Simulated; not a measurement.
# Timings for CH3CuF3OP: HF and r²SCAN

CH3CuF3OP has 10 atoms, and is taken here as neutral and with spin multiplicity 3, which need not be its ground state. A run at the r²SCAN-D4/def2-SVP level (134 basis functions) needed 11 s, on 2 threads of an AMD EPYC 7R43 (Zen 3).

Neighbour distances include: Cu–P 2.34 Å, Cu–O 1.89 Å, P–F 1.58 to 1.65 Å, P–O 2.08 Å. Single points, run with an electronic-structure code. Settings: unrestricted. Each one ran with 2 threads of an AMD EPYC 7R43 (Zen 3).
- r²SCAN-D4 (def2-SVP, 134 functions; no search from other starts): 11 s; energy −2395.62868 hartree
- HF (STO-3G, 55 functions): 54 s; energy −2364.39798 hartree

No ratio is drawn from the two times, since the runs differ in settings. ⟨S²⟩ of the unrestricted determinant reaches 3.14, against 2.00 for a pure spin state.

The r²SCAN-D4/def2-SVP run was launched with `dft run input.yaml --threads 2 --pin off --max-ram 6090MiB --events-out events.jsonl --progress --plain --runs-dir runs`.

Each time is the wall time of a single run on a host shared with other jobs, which makes it rough. The program was a development build of December 2026, and later builds may differ in speed. Unless noted, its times include a search for a lower state from other starts. Results belong to these settings; their convergence is not shown here.
